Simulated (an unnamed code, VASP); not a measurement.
# How long does HSE06 take for Si62N?

The system is a supercell of composition Si62N with a charge of −2 per cell. A run at the HSE06 level (63 atoms, 1×1×1 shifted k mesh) took 33 s in the unnamed code, on one NVIDIA GB300 GPU and 8 threads of an Arm Neoverse V2.

Cell: 63 atoms, edges of 10.866 Å, angles of 90°, 20.36 Å³ per atom. Single point with forces, populations and analysis of states, run with the unnamed code. Settings: plane waves to 420 eV with PAW; a 1×1×1 shifted k mesh; spin-polarised; symmetry off; total moment held. HSE06 took 33 s on one NVIDIA GB300 GPU and 8 threads of an Arm Neoverse V2. Result: gap 0.37 eV, largest force 0.188 eV/Å, net moment 1.00 μB.

At one k point in this cell, the results of HSE06 may be off.

Cell: 63 atoms, edges of 10.866 Å, angles of 90°, 20.36 Å³ per atom. Its atoms' positions may differ from those above. Single point with forces, stress and populations, computed with VASP 6.6.1. Settings: plane waves to 520 eV with PAW (N, Si); a 1×1×1 shifted k mesh; spin-polarised; symmetry off; PBEsol. Result: largest force 0.059 eV/Å, net moment 2.21 μB.

The HSE06 run was launched with `dft run in.yaml --threads 8 --pin off --max-ram 118750MiB --runs-dir r --events-out ev --progress --plain --backend cuda --devices 0,`.

Times are wall-clock times, each measured once on a host shared with other jobs, which makes it rough. Other jobs may have used the GPU too. The times of the unnamed code are those of a development build of December 2026. With spin, its times can include a search for a lower state. Gaps lie between the cell's highest filled and lowest empty level on the k mesh. Some runs may not have reached the lowest state. Results belong to these settings; their convergence is not shown here.
